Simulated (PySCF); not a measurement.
What PBE and CCSD(T) cost for CH3F3OZr

CH3F3OZr has 9 atoms, and is taken here as neutral and with spin multiplicity 1. A run at the CCSD(T)/def2-SVP level (116 basis functions) took 3.0 min in PySCF, on 2 threads of an AMD EPYC 7R43 (Zen 3). Every run below took under five minutes.

Neighbour distances: Zr–F 1.91 Å, Zr–O 1.89 Å, C–O 1.40 Å, C–H 1.09 Å. Single points, computed with PySCF 2.14.0. Settings: density fitting; core potential. Hardware for each run: 2 threads of an AMD EPYC 7R43 (Zen 3).

Method     Basis                       Energy (hartree)  Correlation energy (hartree)  HOMO–LUMO gap (eV)  Dipole (D)  Wall time  Notes
PBE-D4     def2-TZVPP (253 functions)  −461.83858        –                             6.22                2.93        20 s
SVWN5      def2-TZVPP (253 functions)  −459.33326        –                             6.13                3.09        14 s
r²SCAN-D4  def2-TZVPP (253 functions)  −462.07830        –                             6.75                2.95        30 s
B3LYP-D4   def2-TZVPP (253 functions)  −462.26352        –                             8.14                3.01        13 s
PBE0-D4    def2-TZVPP (253 functions)  −461.80593        –                             8.68                2.98        14 s
ωB97M-V    def2-TZVPP (253 functions)  −462.03305        –                             12.00               2.91        82 s
PBE-QIDH   def2-TZVPP (253 functions)  −461.69389        –                             –                   –           14 s       5 frozen orbitals
MP2        def2-TZVPP (253 functions)  −461.34735        −1.51061                      –                   –           5.7 s      5 frozen orbitals
CCSD(T)    def2-SVP (116 functions)    −460.48659        −1.17801                      –                   –           3.0 min    5 frozen orbitals

With matching settings and hardware, ωB97M-V/def2-TZVPP took about 4.2 times as long as PBE-D4/def2-TZVPP, PBE-QIDH/def2-TZVPP about 0.74 times and MP2/def2-TZVPP about 0.29 times. A ratio under one can come from fewer iterations or a quieter host. No ratio to PBE-D4/def2-TZVPP is drawn for CCSD(T)/def2-SVP, since the runs differ in settings.

The CCSD(T)/def2-SVP run was launched with:
    python input.py

Times are wall-clock times, each measured once on a shared host, where other jobs can slow it. The results hold for the settings shown, and need not be converged.
